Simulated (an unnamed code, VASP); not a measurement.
How long does r²SCAN take for ErH3?

The system is a crystal of composition ErH3. A run at the r²SCAN level (4 atoms, 8×8×8 k mesh) finished in 8.7 min in VASP, with 1 MPI rank on an Intel Xeon.

Starting cell: 4 atoms, space group Fm-3m, edges of 3.610 Å, angles of 60°, 8.32 Å³ per atom. Relaxation of cell and atoms, run with the unnamed code. Settings: plane waves to 770 eV with PAW (another set); a 12×12×12 k mesh; no spin polarisation; PBE. Result: relaxed volume 8.18 Å³/atom, no gap.

Another cell: 4 atoms, space group Fm-3m, edges of 3.536 Å, angles of 60°, 7.81 Å³ per atom. Single point with populations, computed with VASP 6.6.1. Settings: plane waves to 800 eV with PAW (Er, H); an 8×8×8 k mesh; spin-polarised. r²SCAN took 8.7 min with 1 MPI rank on an Intel Xeon. Result: no gap, pressure 4.9 GPa, net moment 2.81 μB.

The time of r²SCAN includes a first step with PBE, which took 4.0 min.

Each step of the r²SCAN run was launched with:
    mpirun -np 1 vasp_std > vasp.out

Each time is the wall time of a single run on a shared host, where other jobs can slow it. The unnamed code was a development build of December 2026. Some runs may not have reached the lowest state. Results belong to these settings; their convergence is not shown here.
